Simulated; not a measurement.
# Si2HOClF: results and run times by method

Si2HOClF (SMILES O=[Si+][SiH](F)Cl) has 6 atoms, and is taken here with a charge of +1 and with spin multiplicity 1. A run at the r²SCAN-D4/def2-SVP level (87 basis functions) took 5.1 s, on 1 thread of an AMD EPYC (Zen 3).

Neighbour distances include: Si–Cl 1.96 Å, Si–Si 2.45 Å, Si–F 1.60 Å, Si–O 1.49 Å. Single points, run with an electronic-structure code. Each one ran with 1 thread of an AMD EPYC (Zen 3).

| Method | Basis | Energy (hartree) | HOMO–LUMO gap (eV) | Wall time | Notes |
| --- | --- | --- | --- | --- | --- |
| r²SCAN-D4 | def2-SVP (87 functions) | −1213.99486 | 4.94 | 5.1 s | no search from other starts |
| HF | STO-3G (38 functions) | −1198.06201 | – | 0.90 s |  |

No cost ratio is given, since the runs differ in settings.

The r²SCAN-D4/def2-SVP run was launched with `dft run input.yaml --threads 1 --pin off --max-ram 2610MiB --events-out events.jsonl --progress --plain --runs-dir runs`.

Each time is the wall time of a single run on a host shared with other jobs, which makes it rough. The times of the program are those of a development build of December 2026. Unless noted, its times include a search for a lower state from other starts. The results hold for the settings shown, and need not be converged.
